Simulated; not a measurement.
# In2Se3: results and run times by method

In2Se3 has 5 atoms, and is taken here as neutral and with spin multiplicity 3, which need not be its ground state. A run at the MP2/def2-TZVP level (244 basis functions) took 39 s, on 4 threads of an Arm Neoverse V1, building on an earlier run. Every run below took under a minute.

Neighbour distances: In–Se 2.78 to 3.22 Å, Se–Se 2.35 Å. Single points, computed with an electronic-structure code. Settings: unrestricted; no search from other starts. Each run used 4 threads of an Arm Neoverse V1.
- PBE-D4 (def2-TZVP, 244 functions; core potential; started from an earlier run): 11 s; energy −7584.04092 hartree
- r²SCAN-D4 (def2-TZVP, 244 functions; core potential; started from an earlier run): 26 s; energy −7585.19912 hartree
- HF (STO-3G, 108 functions): 11 s; energy −18486.51532 hartree
- PBE0-D4 (def2-TZVP, 244 functions; core potential; started from an earlier run): 24 s; energy −7584.24414 hartree
- PBE-QIDH (def2-TZVP, 244 functions; 35 frozen orbitals; core potential; started from an earlier run): 56 s; energy −7582.85476 hartree
- MP2 (def2-TZVP, 244 functions; 35 frozen orbitals; core potential; started from an earlier run): 39 s; energy −7579.42017 hartree, correlation energy −1.33646 hartree

No ratio to PBE-D4/def2-TZVP is drawn for the higher levels, because of a start from an earlier run.

The MP2/def2-TZVP run was launched with `dft run in.yaml --threads 4 --pin off --events-out ev --progress --plain --max-ram 4787MiB`.

Each time is the wall time of a single run on a shared host, where other jobs can slow it. The program was a development build of December 2026, and later builds may differ in speed. Results belong to these settings; their convergence is not shown here.
